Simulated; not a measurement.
# W2H: results and run times by method

W2H has 3 atoms, and is taken here with a charge of +1 and with spin multiplicity 1. A run at the PBE0-D4/def2-TZVP level (86 basis functions) needed 1.4 s, on 4 threads of an Arm Neoverse V1. Every run below took under ten seconds.

Neighbour distances: W–W 2.14 Å, W–H 1.72 Å. Single points, computed with an electronic-structure code. Settings: def2-TZVP (86 functions); core potential. Each run used 4 threads of an Arm Neoverse V1.

| Method | Energy (hartree) | HOMO–LUMO gap (eV) | Wall time | Notes |
| --- | --- | --- | --- | --- |
| PBE-D4 | −134.43876 | 0.48 | 0.85 s | no search from other starts; started from an earlier run |
| r²SCAN-D4 | −134.39541 | 0.94 | 1.9 s | no search from other starts; started from an earlier run |
| PBE0-D4 | −134.29675 | 2.44 | 1.4 s |  |

No ratio to PBE-D4 is drawn for r²SCAN-D4 or PBE0-D4, because of different settings or a start from an earlier run.

The PBE0-D4 run was launched with `dft run in.yaml --threads 4 --pin off --events-out ev --progress --plain --max-ram 3916MiB`.

Each time is the wall time of a single run on a shared host, where other jobs can slow it. The times of the program are those of a development build of December 2026. Unless noted, its times include a search for a lower state from other starts. Results belong to these settings; their convergence is not shown here.
